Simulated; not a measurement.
# How long does r²SCAN take for C2H5CaClSi?

C2H5CaClSi has 10 atoms, and is taken here as neutral and with spin multiplicity 1. A run at the r²SCAN-D4/def2-SVP level (113 basis functions) finished in 2.8 s, on 2 threads of an Arm Neoverse V2. Every run below took under ten seconds.

Neighbour distances include: Ca–Cl 2.56 Å, Ca–Si 2.70 Å, Si–Cl 2.44 Å, Ca–C 2.49 Å. Single points, computed with an electronic-structure code. Each run used 2 threads of an Arm Neoverse V2.

| Method | Basis | Energy (hartree) | Wall time | Notes |
| --- | --- | --- | --- | --- |
| r²SCAN-D4 | def2-SVP (113 functions) | −1505.96909 | 2.8 s | no search from other starts |
| HF | STO-3G (46 functions) | −1487.81353 | 0.20 s |  |

No ratio is drawn from the two times, since the runs differ in settings.

The r²SCAN-D4/def2-SVP run was launched with `dft run input.yaml --threads 2 --pin off --max-ram 4350MiB --events-out events.jsonl --progress --plain --runs-dir runs`.

Each time is the wall time of a single run on a shared host, where other jobs can slow it. The program was a development build of December 2026, and later builds may differ in speed. Unless noted, its times include a search for a lower state from other starts. The results hold for the settings shown, and need not be converged.
